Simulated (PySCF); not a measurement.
# The cost of calculations on C8H18Cl2S2Si

C8H18Cl2S2Si (SMILES CCCCS[Si](Cl)(Cl)SCCCC) has 31 atoms, and is taken here as neutral and with spin multiplicity 1. An NMR calculation at the PBE0/pcSseg-2 level (755 basis functions) finished in 3.0 min in PySCF, on 2 threads of an Arm Neoverse N1. Every run below took under five minutes.

Neighbour distances include: Si–Cl 2.06 to 2.08 Å, Si–S 2.11 Å, C–S 1.84 Å, C–C 1.52 to 1.53 Å. NMR calculations, run with PySCF 2.14.0 (with in-house routines). Settings: pcSseg-2 (755 functions); density fitting. Each one ran with 2 threads of an Arm Neoverse N1.
- KT3: 74 s; mean C shielding 151.8 ppm, mean H shielding 29.62 ppm, HOMO–LUMO gap 4.79 eV
- PBE0: 3.0 min; mean C shielding 156.0 ppm, mean H shielding 29.59 ppm, HOMO–LUMO gap 6.86 eV

No ratio is drawn from the two times, since the runs differ in settings.

Each time is the wall time of a single run on a shared host, where other jobs can slow it. Results belong to these settings; their convergence is not shown here.
